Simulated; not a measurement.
# How long does r²SCAN take for Cr3PtC?

The system is a crystal of composition Cr3PtC. A run at the r²SCAN level (5 atoms, 10×10×10 k mesh) took 20 s, on 1 thread of an Arm Neoverse V1.

Cell: 5 atoms, space group Pm-3m, edges of 3.852 Å, angles of 90°, 11.43 Å³ per atom. Single points with forces and stress, run with an electronic-structure code. Settings: a 10×10×10 k mesh. Each run used 1 thread of an Arm Neoverse V1.
- PBE (plane waves to 420 eV with PAW; spin-polarised; also populations): 77 s; no gap, pressure 6.1 GPa, net moment 0.82 μB
- r²SCAN (plane waves to 500 eV with PAW; no spin polarisation): 20 s; no gap, pressure −5.0 GPa

No ratio is drawn from the two times, since the runs differ in settings.

The r²SCAN run was launched with `dft run input.yaml --threads 1 --pin off --max-ram 2560MiB --backend cpu --events-out ev --progress --plain --runs-dir out`.

Times are wall-clock times, each measured once on a host shared with other jobs, which makes it rough. The program was a development build of December 2026, and later builds may differ in speed. Results belong to these settings; their convergence is not shown here.
